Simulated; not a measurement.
# CHF2 at 6 levels of theory: results, times and hardware

CHF2 has 4 atoms, and is taken here with a charge of +1 and with spin multiplicity 1. A run at the CCSD(T)/def2-TZVPP level (107 basis functions) needed 2.0 s, on 2 threads of an Arm Neoverse V2.

Neighbour distances: C–F 1.17 Å, F–H 0.94 Å. No bond of normal length joins HF and CF, which come within 1.94 Å. Single points, computed with an electronic-structure code. Settings: def2-TZVPP (107 functions). Each one ran with 2 threads of an Arm Neoverse V2.

| Method | Energy (hartree) | Correlation energy (hartree) | HOMO–LUMO gap (eV) | Wall time | Notes |
| --- | --- | --- | --- | --- | --- |
| PBE-D4 | −237.78851 | – | – | 0.50 s |  |
| r²SCAN-D4 | −237.91431 | – | – | 1.1 s |  |
| B3LYP-D4 | −238.02204 | – | – | 0.60 s |  |
| PBE0-D4 | −237.78091 | – | 7.62 | 0.55 s |  |
| ωB97M-V | −237.96585 | – | – | 1.9 s |  |
| CCSD(T) | −237.64820 | −0.65892 | – | 2.0 s | 3 frozen orbitals |

On like hardware and at like settings, ωB97M-V took about 1.7 times as long as r²SCAN-D4, and CCSD(T) about 1.8 times. No ratio to r²SCAN-D4 is drawn for B3LYP-D4 or PBE0-D4, because of a very short run.

The CCSD(T) run was launched with `dft run in.yaml --threads 2 --pin off --events-out ev --progress --plain --max-ram 4352MiB`.

Each time is the wall time of a single run on a host shared with other jobs, which makes it rough. The program was a development build of December 2026, and later builds may differ in speed. Unless noted, its times include a search for a lower state from other starts. The results hold for the settings shown, and need not be converged.
